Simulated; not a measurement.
# C2H9GaSi at 2 levels of theory: results, times and hardware

C2H9GaSi (SMILES CC[SiH2][GaH2]) has 13 atoms, and is taken here as neutral and with spin multiplicity 3, which need not be its ground state. A run at the PBE-QIDH/def2-mTZVPP level (146 basis functions) finished in 3.0 s, on 4 threads of an Intel Xeon 6975P-C (Granite Rapids).

Neighbour distances include: Ga–Si 2.41 Å, Si–C 1.89 Å, C–C 1.53 Å, Ga–H 1.58 Å. Single point, run with an electronic-structure code. Settings: def2-mTZVPP (146 functions); unrestricted. PBE-QIDH (16 frozen orbitals) took 3.0 s on 4 threads of an Intel Xeon 6975P-C (Granite Rapids). Result: energy −2294.90064 hartree.

Another geometry was used too. Neighbour distances include: Ga–Si 2.35 Å, Si–C 2.07 Å, C–C 1.29 Å, Ga–H 1.65 to 1.73 Å. The geometry need not be a minimum. Single point, computed with an electronic-structure code. Settings: def2-SVP (123 functions); unrestricted. revPBE0 took 2.3 s on 4 threads of an Intel Xeon 6975P-C (Granite Rapids). Result: energy −2295.14151 hartree.

The PBE-QIDH/def2-mTZVPP run was launched with `dft run in.yaml --threads 4 --pin off --events-out ev --progress --plain --max-ram 10444MiB`.

Times are wall-clock times, each measured once on a host shared with other jobs, which makes it rough. The program was a development build of December 2026, and later builds may differ in speed. Unless noted, its times include a search for a lower state from other starts. Results belong to these settings; their convergence is not shown here.
